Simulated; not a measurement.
# What BLYP and CCSD(T) cost for C2H7GaSe

C2H7GaSe has 11 atoms, and is taken here as neutral and with spin multiplicity 1. A run at the CCSD(T)/def2-TZVPP level (256 basis functions) finished in 8.7 min, on 4 threads of an Arm Neoverse N1. Every run below took under ten minutes.

Neighbour distances include: Ga–Se 2.67 Å, C–Se 1.94 to 1.98 Å, Ga–C 1.97 Å, Ga–H 1.56 to 1.57 Å. Single points, computed with an electronic-structure code. Each run used 4 threads of an Arm Neoverse N1.

| Method | Basis | Energy (hartree) | Correlation energy (hartree) | HOMO–LUMO gap (eV) | Dipole (D) | Wall time | Notes |
| --- | --- | --- | --- | --- | --- | --- | --- |
| BLYP-D4 | def2-TZVPP (256 functions) | −4406.91514 | – | 4.16 | – | 4.3 s |  |
| revPBE-D4 | def2-TZVPP (256 functions) | −4406.50830 | – | 4.28 | – | 4.3 s |  |
| B97M-V | def2-TZVPP (256 functions) | −4406.04462 | – | 4.65 | – | 23 s |  |
| r²SCAN-D4 | def2-TZVPP (256 functions) | −4406.77569 | – | 4.72 | 2.23 | 11 s | also forces |
| HSE06-D4 | def2-TZVPP (256 functions) | −4406.21164 | – | 5.29 | – | 8.5 s |  |
| PBE0-D4 | def2-TZVPP (256 functions) | −4406.21504 | – | 6.04 | – | 8.0 s |  |
| ωB97X-V | def2-TZVPP (256 functions) | −4406.42475 | – | 10.09 | – | 18 s |  |
| PBE-QIDH | def2-TZVPP (256 functions) | −4405.54419 | – | – | – | 13 s | 20 frozen orbitals |
| MP2 | def2-QZVPP (502 functions) | −4404.44604 | −1.44644 | – | – | 56 s | 20 frozen orbitals |
| RPA@PBE | def2-TZVPP (256 functions) | −4404.24380 | −1.40586 | – | – | 11 s | 20 frozen orbitals |
| CCSD(T) | def2-TZVPP (256 functions) | −4403.84809 | −0.94003 | – | – | 8.7 min | 20 frozen orbitals |

At the same numerical settings on the same kind of machine, PBE-QIDH/def2-TZVPP took about 3.0 times as long as BLYP-D4/def2-TZVPP, RPA@PBE/def2-TZVPP about 2.4 times and CCSD(T)/def2-TZVPP about 120 times. No ratio to BLYP-D4/def2-TZVPP is drawn for r²SCAN-D4/def2-TZVPP or MP2/def2-QZVPP, since the runs differ in settings.

The CCSD(T)/def2-TZVPP run was launched with `dft run in.yaml --threads 4 --pin off --events-out ev --progress --plain --max-ram 10444MiB`.

Each time is the wall time of a single run on a shared host, where other jobs can slow it. The program was a development build of December 2026, and later builds may differ in speed. Unless noted, its times include a search for a lower state from other starts. Results belong to these settings; their convergence is not shown here.
